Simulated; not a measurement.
# Timings for Na3P: PBE, G₀W₀@HSE06 and more

The system is a crystal of composition Na3P. A run at the G₀W₀@HSE06 level (8 atoms, 6×6×2 k mesh) finished in 45 s, on one NVIDIA H100 GPU and 2 threads of an AMD EPYC 7R13 (Zen 3). Every run below took under a minute.

Cell: 8 atoms, space group P6_3/mmc, edges of 4.980, 4.980 and 8.797 Å, angles of 90°, 90° and 120°, 23.62 Å³ per atom. Single points, computed with an electronic-structure code. Settings: no spin polarisation.

| Method | Basis | k mesh | Gap (eV) | Pressure (GPa) | Largest force (eV/Å) | Wall time | Hardware | Notes |
| --- | --- | --- | --- | --- | --- | --- | --- | --- |
| PBE | PAW, 420 eV | 6×6×2 | 0.45 | 0.0 | 0.123 | 4.5 s | 1 thread, Intel Xeon 6975P-C (Granite Rapids) | also forces and stress |
| r²SCAN | PAW, 500 eV | 6×6×4 | 0.95 | −0.6 | 0.101 | 7.4 s | 2 threads, AMD EPYC 7R13 (Zen 3) | also forces, stress, bands on a path and fields on a grid |
| HSE06 | PAW, 420 eV | 6×6×2 | 1.05 | −0.6 | 0.110 | 30 s | 1 × NVIDIA H100 + 2 threads, AMD EPYC 7R13 (Zen 3) | also forces, stress and bands on a path |
| PBE0 | PAW, 420 eV | 6×6×2 | 1.63 | −0.6 | 0.109 | 31 s | 1 × NVIDIA H100 + 2 threads, AMD EPYC 7R13 (Zen 3) | also forces, stress, bands on a path and fields on a grid |
| G₀W₀@HSE06 | PAW, 420 eV | 6×6×2 | 1.42 | – | – | 45 s | 1 × NVIDIA H100 + 2 threads, AMD EPYC 7R13 (Zen 3) | 429 empty bands; screening to 100 eV; contour deformation |
| G₀W₀@PBEsol | PAW, 420 eV | 6×6×2 | 0.90 | – | – | 22 s | 1 × NVIDIA H100 + 2 threads, AMD EPYC 7R13 (Zen 3) | 429 empty bands; screening to 100 eV; contour deformation |

No ratio to PBE is drawn for the higher levels, since the runs differ in hardware and settings. The gap is 0.60 eV wider with HSE06 than with PBE. The 1.42 eV of G₀W₀@HSE06 is a quasiparticle gap; its starting point has 1.05 eV.

Starting cell: 8 atoms, space group P6_3/mmc, edges of 4.967, 4.967 and 8.850 Å, angles of 90°, 90° and 120°, 23.64 Å³ per atom. Relaxations of cell and atoms, computed with an electronic-structure code. Settings: a 6×6×4 k mesh; no spin polarisation. Hardware for each run: 2 threads of an AMD EPYC 7R13 (Zen 3).

| Method | Basis | Relaxed volume (Å³/atom) | Gap (eV) | Wall time | Notes |
| --- | --- | --- | --- | --- | --- |
| LDA | PAW, 420 eV | 21.79 | 0.52 | 8.8 s |  |
| r²SCAN | PAW, 500 eV | 23.07 | 0.98 | 21 s | also fields on a grid |

No cost ratio is given, since the runs differ in settings.

The r²SCAN (relaxation) run was launched with `dft run input.yaml --threads 2 --pin off --max-ram 18432MiB --backend cpu --events-out ev --progress --plain --runs-dir out`.

Times are wall-clock times, each measured once on a host shared with other jobs, which makes it rough. Other jobs may have used the GPU too. The times of the program are those of a development build of December 2026. Gaps are read on the k mesh, which can miss the band edges. Results belong to these settings; their convergence is not shown here.
